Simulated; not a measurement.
# How long does r²SCAN take for CH8BNO3?

CH8BNO3 (SMILES [NH3+][BH-](O)OCO) has 14 atoms, and is taken here as neutral and with spin multiplicity 1. A run at the r²SCAN-D4/def2-SVP level (124 basis functions) needed 2.5 s, on 2 threads of an Arm Neoverse V1. Every run below took under ten seconds.

Neighbour distances include: C–O 1.38 to 1.39 Å, B–O 1.41 to 1.45 Å, B–N 1.74 Å, O–H 0.95 to 0.96 Å. Single points, computed with an electronic-structure code. Each one ran with 2 threads of an Arm Neoverse V1.
- r²SCAN-D4 (def2-SVP, 124 functions; no search from other starts): 2.5 s; energy −347.83315 hartree, HOMO–LUMO gap 6.25 eV
- HF (STO-3G, 38 functions): 0.20 s; energy −341.76495 hartree

No cost ratio is given, since the runs differ in settings.

The r²SCAN-D4/def2-SVP run was launched with `dft run input.yaml --threads 2 --pin off --max-ram 5220MiB --events-out events.jsonl --progress --plain --runs-dir runs`.

Times are wall-clock times, each measured once on a host shared with other jobs, which makes it rough. The program was a development build of December 2026, and later builds may differ in speed. Unless noted, its times include a search for a lower state from other starts. Results belong to these settings; their convergence is not shown here.
